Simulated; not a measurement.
C6H10O: results and run times by method

C6H10O (SMILES C=CC1CC1OC) has 17 atoms, and is taken here as neutral and with spin multiplicity 1. A run at the CCSD(T)/def2-SVP level (148 basis functions) took 91 s, on 2 threads of an Intel Xeon at 2.5 GHz (Skylake/Cascade Lake). Every run below took under five minutes.

Neighbour distances: C–O 1.39 to 1.41 Å, C–C 1.34 to 1.53 Å, C–H 1.09 to 1.11 Å. Single points, computed with an electronic-structure code. Each one ran with 2 threads of an Intel Xeon at 2.5 GHz (Skylake/Cascade Lake).

Method   Basis                       Energy (hartree)  Correlation energy (hartree)  Wall time  Notes
MP2      def2-TZVPP (357 functions)  −309.16945        −1.23377                      37 s       7 frozen orbitals
CCSD(T)  def2-SVP (148 functions)    −308.70079        −1.10926                      91 s       7 frozen orbitals

No ratio is drawn from the two times, since the runs differ in settings.

Another geometry was used too. Neighbour distances: C–O 1.39 to 1.41 Å, C–C 1.32 to 1.51 Å, C–H 1.08 to 1.10 Å. Single point, computed with an electronic-structure code. Settings: def2-SVP (148 functions); no search from other starts. r²SCAN-D4 took 5.1 s on 2 threads of an Intel Xeon at 2.5 GHz (Skylake/Cascade Lake). Result: energy −309.39367 hartree, HOMO–LUMO gap 5.74 eV.

The CCSD(T)/def2-SVP run was launched with:
    dft run input.yaml --threads 2 --pin off --max-ram 5220MiB --events-out events.jsonl --progress --plain --runs-dir runs

Times are wall-clock times, each measured once on a shared host, where other jobs can slow it. The times of the program are those of a development build of December 2026. Unless noted, its times include a search for a lower state from other starts. The results hold for the settings shown, and need not be converged.
